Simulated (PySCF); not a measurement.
# EuH8O4 at 2 levels of theory: results, times and hardware

EuH8O4 has 13 atoms, and is taken here with a charge of +2 and with spin multiplicity 1. A run at the TPSS level (127 basis functions) needed 14 s in PySCF, on 2 threads of an Arm Neoverse V1, building on an earlier run.

Neighbour distances: Eu–O 2.51 Å, O–H 0.97 Å. Single points with forces, computed with PySCF 2.14.0. Settings: Eu lcecp-0-SVP with ECP53, O def2-SVP, H def2-SVP (127 functions); density fitting; 7 f electrons in the core, outside the multiplicity; started from an earlier run. Each one ran with 2 threads of an Arm Neoverse V1.
- BLYP: 8.8 s; energy −334.36609 hartree, HOMO–LUMO gap 6.84 eV
- TPSS: 14 s; energy −334.48659 hartree, HOMO–LUMO gap 7.35 eV

No cost ratio is given, because of a start from an earlier run.

The TPSS run was launched with `OMP_NUM_THREADS=2 python run.py`.

Each time is the wall time of a single run on a host shared with other jobs, which makes it rough. Results belong to these settings; their convergence is not shown here.
